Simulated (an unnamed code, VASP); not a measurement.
# How long does r²SCAN take for MoSeS?

The system is a crystal of composition MoSeS. A relaxation of cell and atoms at the r²SCAN+rVV10 level (6 atoms, 8×6×4 k mesh) took 1.9 min in the unnamed code, on 2 threads of an Arm Neoverse V2.

Starting cell: 6 atoms, space group Pmmn, edges of 3.211, 4.626 and 8.217 Å, angles of 90°, 20.35 Å³ per atom. Relaxation of cell and atoms, computed with the unnamed code. Settings: plane waves to 500 eV with PAW; an 8×6×4 k mesh; no spin polarisation. r²SCAN+rVV10 took 1.9 min on 2 threads of an Arm Neoverse V2. Result: relaxed volume 21.09 Å³/atom, no gap.

The cell is the same as at the start above. Single point with forces and stress, computed with VASP 6.6.1. Settings: plane waves to 500 eV with PAW (Mo_sv, S, Se); a 6×6×4 k mesh; no spin polarisation; PBEsol. Result: no gap, pressure 0.2 GPa, largest force 0.033 eV/Å.

The r²SCAN+rVV10 run was launched with `dft run input.yaml --threads 2 --pin off --max-ram 2211MiB --backend cpu --events-out ev --progress --plain --runs-dir out`.

Times are wall-clock times, each measured once on a host shared with other jobs, which makes it rough. The unnamed code was a development build of December 2026, and later builds may differ in speed. The results hold for the settings shown, and need not be converged.
